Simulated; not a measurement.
# C3HCaF at 3 levels of theory: results, times and hardware

C3HCaF (SMILES [F][Ca-]1[c]2c[c+]21) has 6 atoms, and is taken here as neutral and with spin multiplicity 3, which need not be its ground state. A run at the PBE0/def2-TZVPD level (196 basis functions) finished in 39 s, on 1 thread of an Intel Xeon 6975P-C (Granite Rapids). Every run below took under a minute.

Neighbour distances: Ca–F 1.89 Å, Ca–C 2.36 to 2.87 Å, C–C 1.31 to 1.52 Å, C–H 1.06 Å. Single points, computed with an electronic-structure code. Settings: unrestricted. Each run used 1 thread of an Intel Xeon 6975P-C (Granite Rapids).

| Method | Basis | Energy (hartree) | Wall time | Notes |
| --- | --- | --- | --- | --- |
| r²SCAN-D4 | def2-SVP (85 functions) | −891.78981 | 2.9 s | no search from other starts |
| HF | STO-3G (34 functions) | −880.42169 | 1.4 s |  |

No ratio is drawn from the two times, since the runs differ in settings.

Another geometry was used too. Neighbour distances: Ca–F 1.97 Å, Ca–C 2.41 Å, C–C 1.37 to 1.48 Å, C–H 1.09 Å. Single point, computed with an electronic-structure code. Settings: def2-TZVPD (196 functions); unrestricted. PBE0 took 39 s on 1 thread of an Intel Xeon 6975P-C (Granite Rapids). Result: energy −891.85193 hartree.

The PBE0/def2-TZVPD run was launched with `dft run input.yaml --threads 1 --pin off --max-ram 2610MiB --events-out events.jsonl --progress --plain --runs-dir runs`.

Each time is the wall time of a single run on a host shared with other jobs, which makes it rough. The times of the program are those of a development build of December 2026. Unless noted, its times include a search for a lower state from other starts. Results belong to these settings; their convergence is not shown here.
